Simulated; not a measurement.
# How long does r²SCAN take for Pd2B?

The system is a crystal of composition Pd2B. A relaxation of cell and atoms at the r²SCAN level (6 atoms, 8×8×12 k mesh) took 3.8 min, on 1 thread of an Arm Neoverse V2. Every run below took under five minutes.

Starting cell: 6 atoms, space group P4_2/mnm, edges of 4.930, 4.930 and 3.176 Å, angles of 90°, 12.87 Å³ per atom. Relaxations of cell and atoms, computed with an electronic-structure code. Settings: no spin polarisation.
- PBE (plane waves to 420 eV with PAW; 4×4×6 mesh): 9.6 s on 1 thread of an Intel Xeon 6975P-C (Granite Rapids); relaxed volume 13.19 Å³/atom, no gap
- r²SCAN (plane waves to 500 eV with PAW; 8×8×12 mesh): 3.8 min on 1 thread of an Arm Neoverse V2; relaxed volume 12.96 Å³/atom, no gap

No cost ratio is given, since the runs differ in hardware and settings.

The r²SCAN run was launched with `dft run input.yaml --threads 1 --pin off --max-ram 3072MiB --backend cpu --events-out ev --progress --plain --runs-dir out`.

Each time is the wall time of a single run on a shared host, where other jobs can slow it. The times of the program are those of a development build of December 2026. The results hold for the settings shown, and need not be converged.
